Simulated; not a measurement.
SiH4Cl at 11 levels of theory: results, times and hardware

SiH4Cl (SMILES [Cl-].[SiH4]) has 6 atoms, and is taken here with a charge of −1 and with spin multiplicity 1. A run at the CCSD(T)/def2-TZVPPD level (167 basis functions) took 13 s, on 2 threads of an Intel Xeon Platinum 8259CL (Cascade Lake).

Neighbour distances: Si–H 1.49 to 1.50 Å. No bond of normal length joins Cl and SiH4, which come within 2.47 Å. Single points, run with an electronic-structure code. Each one ran with 2 threads of an Intel Xeon Platinum 8259CL (Cascade Lake).

Method     Basis                        Energy (hartree)  Correlation energy (hartree)  Wall time  Notes
BLYP-D4    def2-TZVPPD (167 functions)  −752.16926        –                             1.6 s
PBE-D4     def2-TZVPPD (167 functions)  −751.82604        –                             1.4 s
B97M-V     def2-TZVPPD (167 functions)  −751.98023        –                             4.3 s
r²SCAN-D4  def2-TZVPPD (167 functions)  −752.11140        –                             2.4 s
HF         STO-3G (22 functions)        −742.39140        –                             0.10 s
B3LYP-D4   def2-TZVPPD (167 functions)  −752.22927        –                             2.1 s
HSE06-D4   def2-TZVPPD (167 functions)  −751.87918        –                             2.3 s
ωB97M-V    def2-TZVPPD (167 functions)  −752.11132        –                             6.5 s
B2PLYP     def2-TZVPPD (167 functions)  −751.91839        –                             3.6 s      10 frozen orbitals
MP2        def2-QZVPPD (287 functions)  −751.22677        −0.38297                      7.5 s      10 frozen orbitals
CCSD(T)    def2-TZVPPD (167 functions)  −751.23450        −0.41187                      13 s       10 frozen orbitals

On like hardware and at like settings, ωB97M-V/def2-TZVPPD took about 4.8 times as long as PBE-D4/def2-TZVPPD, B2PLYP/def2-TZVPPD about 2.6 times and CCSD(T)/def2-TZVPPD about 9.6 times. No ratio to PBE-D4/def2-TZVPPD is drawn for MP2/def2-QZVPPD, since the runs differ in settings.

The CCSD(T)/def2-TZVPPD run was launched with:
    dft run in.yaml --threads 2 --pin off --events-out ev --progress --plain --max-ram 5222MiB

Each time is the wall time of a single run on a host shared with other jobs, which makes it rough. The program was a development build of December 2026, and later builds may differ in speed. Unless noted, its times include a search for a lower state from other starts. The results hold for the settings shown, and need not be converged.
